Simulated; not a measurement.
# What PBE and r²SCAN cost for MoAs

The system is a crystal of composition MoAs. A run at the r²SCAN level (4 atoms, 18×18×8 k mesh) finished in 2.8 min, on 1 thread of an Arm Neoverse V1.

Cell: 4 atoms, space group P6_3/mmc, edges of 3.343, 3.343 and 6.754 Å, angles of 90°, 90° and 120°, 16.35 Å³ per atom. Single points with forces and stress, run with an electronic-structure code. Settings: no spin polarisation. Each one ran with 1 thread of an Arm Neoverse V1.

| Method | Basis | k mesh | Gap (eV) | Pressure (GPa) | Wall time | Notes |
| --- | --- | --- | --- | --- | --- | --- |
| PBE | PAW, 420 eV | 6×6×4 | none | 0.0 | 2.5 s |  |
| r²SCAN | PAW, 500 eV | 18×18×8 | none | −2.4 | 2.8 min | also bands on a path, DOS, Bader charges, populations and fields on a grid |

No ratio is drawn from the two times, since the runs differ in settings.

The r²SCAN run was launched with `dft run input.yaml --threads 1 --pin off --max-ram 3072MiB --backend cpu --events-out ev --progress --plain --runs-dir out`.

Each time is the wall time of a single run on a host shared with other jobs, which makes it rough. The times of the program are those of a development build of December 2026. Results belong to these settings; their convergence is not shown here.
